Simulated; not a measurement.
# C4H6Se: results and run times by method

C4H6Se (SMILES CC=C1C[Se]1) has 11 atoms, and is taken here as neutral and with spin multiplicity 1. A run at the CCSD(T)/def2-TZVPP level (256 basis functions) finished in 4.8 min, on 4 threads of an Arm Neoverse V1. Every run below took under five minutes.

Neighbour distances: C–Se 1.89 to 1.99 Å, C–C 1.32 to 1.49 Å, C–H 1.09 Å. Single points, run with an electronic-structure code. Each one ran with 4 threads of an Arm Neoverse V1.

| Method | Basis | Energy (hartree) | Correlation energy (hartree) | HOMO–LUMO gap (eV) | Dipole (D) | Wall time | Notes |
| --- | --- | --- | --- | --- | --- | --- | --- |
| PBE-D4 | def2-TZVPP (256 functions) | −2557.03680 | – | 3.61 | 1.42 | 2.9 s | also forces |
| r²SCAN-D4 | def2-TZVPP (256 functions) | −2557.49248 | – | 4.01 | 1.58 | 6.0 s | also forces |
| B3LYP-D4 | def2-TZVPP (256 functions) | −2557.65242 | – | 5.11 | 1.52 | 6.5 s | also forces |
| PBE0-D4 | def2-TZVPP (256 functions) | −2557.12922 | – | 5.57 | – | 3.9 s |  |
| ωB97X-V | def2-TZVPP (256 functions) | −2557.32733 | – | 9.89 | – | 9.5 s |  |
| B2PLYP | def2-TZVPP (256 functions) | −2557.07247 | – | – | – | 7.5 s | 13 frozen orbitals |
| MP2 | def2-QZVPP (497 functions) | −2556.13900 | −1.27867 | – | – | 40 s | 13 frozen orbitals |
| CCSD(T) | def2-TZVPP (256 functions) | −2555.81398 | −1.00779 | – | – | 4.8 min | 13 frozen orbitals |

At the same numerical settings on the same kind of machine, r²SCAN-D4/def2-TZVPP took about 2.1 times as long as PBE-D4/def2-TZVPP, and B3LYP-D4/def2-TZVPP about 2.3 times. No ratio to PBE-D4/def2-TZVPP is drawn for the other higher levels, since the runs differ in settings.

The CCSD(T)/def2-TZVPP run was launched with `dft run in.yaml --threads 4 --pin off --events-out ev --progress --plain --max-ram 10444MiB`.

Times are wall-clock times, each measured once on a shared host, where other jobs can slow it. The program was a development build of December 2026, and later builds may differ in speed. Unless noted, its times include a search for a lower state from other starts. Results belong to these settings; their convergence is not shown here.
